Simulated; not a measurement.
# The cost of calculations on BGeNH

BGeNH has 4 atoms, and is taken here with a charge of +1 and with spin multiplicity 3, which need not be its ground state. A run at the CCSDT(Q)/cc-pVDZ level (60 basis functions) needed 3.6 min, on 1 thread of an Arm Neoverse V1.

Neighbour distances: Ge–N 1.89 Å, B–N 1.36 Å, B–H 1.20 Å. Single points, computed with an electronic-structure code. Each one ran with 1 thread of an Arm Neoverse V1.

| Method | Basis | Energy (hartree) | Correlation energy (hartree) | Wall time | Notes |
| --- | --- | --- | --- | --- | --- |
| PBE | cc-pVDZ (60 functions) | −2156.34639 | – | 6.0 s | unrestricted |
| revPBE | cc-pVDZ (60 functions) | −2156.59064 | – | 6.0 s | unrestricted |
| r²SCAN | cc-pVDZ (60 functions) | −2156.70225 | – | 17 s | unrestricted; also forces |
| HF | cc-pVDZ (60 functions) | −2154.68582 | – | 7.0 s | unrestricted |
| B3LYP | cc-pVDZ (60 functions) | −2156.81279 | – | 4.3 s | unrestricted |
| CAM-B3LYP | cc-pVDZ (60 functions) | −2156.82947 | – | 6.0 s | unrestricted |
| PBE0 | cc-pVDZ (60 functions) | −2156.39487 | – | 6.5 s | unrestricted; also forces |
| B2PLYP | cc-pVDZ (60 functions) | −2156.26221 | – | 7.5 s | 16 frozen orbitals; unrestricted |
| MP2 | cc-pVDZ (60 functions) | −2154.93188 | −0.25195 | 1.9 s | 16 frozen orbitals; restricted open-shell; no search from other starts |
| RPA@PBE | cc-pVDZ (60 functions) | −2155.11537 | −0.47528 | 9.5 s | 16 frozen orbitals; unrestricted |
| FIC-NEVPT4(SD)(2,4) | STO-3G (29 functions) | −2130.26657 | – | 5.5 s | frozen core; restricted open-shell; density fitting |
| BCCD(T) | cc-pVDZ (60 functions) | −2154.98246 | −0.30252 | 41 s | 16 frozen orbitals; restricted open-shell |
| CCSDT(Q) | cc-pVDZ (60 functions) | −2154.98600 | −0.30606 | 3.6 min | 16 frozen orbitals; restricted open-shell |

No ratio to PBE/cc-pVDZ is drawn for the higher levels, because of different settings or searches for a lower state. The T1 diagnostic reaches 0.077, so coupled cluster is less dependable here than usual.

The CCSDT(Q)/cc-pVDZ run was launched with `dft run in.yaml --threads 1 --pin off --events-out ev --progress --plain --max-ram 2393MiB`.

Each time is the wall time of a single run on a host shared with other jobs, which makes it rough. The times of the program are those of a development build of December 2026. Unless noted, its times include a search for a lower state from other starts. The results hold for the settings shown, and need not be converged.
